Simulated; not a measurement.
# The cost of calculations on Mo32S64O

The system is a supercell of composition Mo32S64O with a charge of −2 per cell. A run at the HSE06 level (97 atoms, 1×1×1 shifted k mesh) took 2.2 min, on one NVIDIA H100 GPU and 4 threads of an AMD EPYC 7R13 (Zen 3), building on an earlier run.

Cell: 97 atoms, edges of 12.489, 12.489 and 12.083 Å, angles of 90°, 90° and 120°, 16.83 Å³ per atom. Single points with forces, run with an electronic-structure code. Settings: spin-polarised; total moment held. Each one ran with one NVIDIA H100 GPU and 4 threads of an AMD EPYC 7R13 (Zen 3).

| Method | Basis | k mesh | Gap (eV) | Largest force (eV/Å) | Net moment (μB) | Wall time | Notes |
| --- | --- | --- | --- | --- | --- | --- | --- |
| PBE | PAW (an earlier set), 420 eV | 2×2×2 shifted | none | 0.149 | 2.00 | 47 s | started from an earlier run; also populations, field gradients and analysis of states |
| r²SCAN | PAW (an earlier set), 500 eV | 1×1×1 shifted | none | 0.810 | 2.00 | 11 s |  |
| HSE06 | PAW (an earlier set), 420 eV | 1×1×1 shifted | 0.15 | 1.229 | 2.00 | 2.2 min | started from an earlier run; also populations, field gradients and analysis of states |

No ratio to PBE is drawn for r²SCAN or HSE06, since the runs differ in settings. At one k point in this cell, the results of HSE06 may be off.

Times are wall-clock times, each measured once on a host shared with other jobs, which makes it rough. Other jobs may have used the GPU too. The times of the program are those of a development build of December 2026. With spin, its times can include a search for a lower state. Gaps lie between the cell's highest filled and lowest empty level on the k mesh. The 1×1×1 mesh is coarse, and a denser one would cost more. The results hold for the settings shown, and need not be converged.
